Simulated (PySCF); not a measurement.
How long does B3LYP take for C2DyN2?

C2DyN2 has 5 atoms, and is taken here as neutral and with spin multiplicity 1. A run at the B3LYP level (87 basis functions) took 2.7 s in PySCF, on 2 threads of an Arm Neoverse V2, building on an earlier run. Every run below took under ten seconds.

Neighbour distances: Dy–C 2.50 Å, C–N 1.17 Å. Single points with forces, computed with PySCF 2.14.0. Settings: Dy lcecp-0-SVP with ECP56, C def2-SVP, N def2-SVP (87 functions); density fitting; 10 f electrons in the core, outside the multiplicity; started from an earlier run. Hardware for each run: 2 threads of an Arm Neoverse V1.

Method  Energy (hartree)  HOMO–LUMO gap (eV)  Dipole (D)  Wall time
BP86    −216.54703        3.73                6.24        3.3 s
M06-L   −216.48714        4.24                6.59        4.6 s
r²SCAN  −216.39711        4.41                6.49        4.6 s
HF      −215.06445        10.73               6.99        1.7 s

No ratio to BP86 is drawn for M06-L or r²SCAN, because of a start from an earlier run.

Neighbour distances: Dy–C 2.50 Å, C–N 1.17 Å. Single point with forces, computed with PySCF 2.14.0. Settings: Dy lcecp-0-SVP with ECP56, C def2-SVP, N def2-SVP (87 functions); density fitting; 10 f electrons in the core, outside the multiplicity; started from an earlier run. B3LYP took 2.7 s on 2 threads of an Arm Neoverse V2. Result: energy −216.50948 hartree, HOMO–LUMO gap 5.04 eV, dipole 6.09 D.

The B3LYP run was launched with:
    OMP_NUM_THREADS=2 python run.py

Each time is the wall time of a single run on a shared host, where other jobs can slow it. Results belong to these settings; their convergence is not shown here.
